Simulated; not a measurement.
# Timings for C2H2BZn: PBE0, CCSD(T) and more

C2H2BZn has 6 atoms, and is taken here with a charge of −1 and with spin multiplicity 1. A run at the CCSD(T)/def2-SVPD level (110 basis functions) needed 16 s, on 2 threads of an Intel Xeon at 2.7 GHz. Every run below took under a minute.

Neighbour distances: C–C 1.26 Å, B–C 1.48 Å, B–H 1.22 Å. No bond of normal length joins C2H2B and Zn, which come within 2.60 Å. Single points, run with an electronic-structure code. Each run used 2 threads of an Intel Xeon at 2.7 GHz.

| Method | Basis | Energy (hartree) | Correlation energy (hartree) | HOMO–LUMO gap (eV) | Wall time | Notes |
| --- | --- | --- | --- | --- | --- | --- |
| PBE0 | def2-TZVPD (180 functions) | −1881.23352 | – | 3.66 | 4.5 s | also forces |
| MP2 | def2-TZVPPD (212 functions) | −1880.57084 | −1.23903 | – | 9.9 s | 8 frozen orbitals |
| CCSD(T) | def2-SVPD (110 functions) | −1879.73859 | −0.76016 | – | 16 s | 8 frozen orbitals |

No ratio to PBE0/def2-TZVPD is drawn for MP2/def2-TZVPPD or CCSD(T)/def2-SVPD, since the runs differ in settings.

The CCSD(T)/def2-SVPD run was launched with `dft run input.yaml --threads 2 --pin off --max-ram 4350MiB --events-out events.jsonl --progress --plain --runs-dir runs`.

Each time is the wall time of a single run on a host shared with other jobs, which makes it rough. The program was a development build of December 2026, and later builds may differ in speed. Unless noted, its times include a search for a lower state from other starts. Results belong to these settings; their convergence is not shown here.
